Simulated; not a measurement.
# Timings for CH5SiSn: HF and r²SCAN

CH5SiSn has 8 atoms, and is taken here with a charge of +1 and with spin multiplicity 1. A run at the r²SCAN-D4/def2-SVP level (83 basis functions) finished in 1.4 s, on 2 threads of an Arm Neoverse V1. Every run below took under ten seconds.

Neighbour distances: Sn–Si 2.76 Å, Si–C 1.76 Å, Sn–H 1.96 Å, C–H 1.08 Å. No bond of normal length joins CH3SiSn, H and H, which come within 0.83 Å. Single points, computed with an electronic-structure code. Each one ran with 2 threads of an Arm Neoverse V1.
- r²SCAN-D4 (def2-SVP, 83 functions; no search from other starts; core potential): 1.4 s; energy −544.40649 hartree
- HF (STO-3G, 46 functions): 0.42 s; energy −6288.82831 hartree

No cost ratio is given, since the runs differ in settings.

The r²SCAN-D4/def2-SVP run was launched with `dft run input.yaml --threads 2 --pin off --max-ram 4350MiB --events-out events.jsonl --progress --plain --runs-dir runs`.

Each time is the wall time of a single run on a host shared with other jobs, which makes it rough. The program was a development build of December 2026, and later builds may differ in speed. Unless noted, its times include a search for a lower state from other starts. Results belong to these settings; their convergence is not shown here.
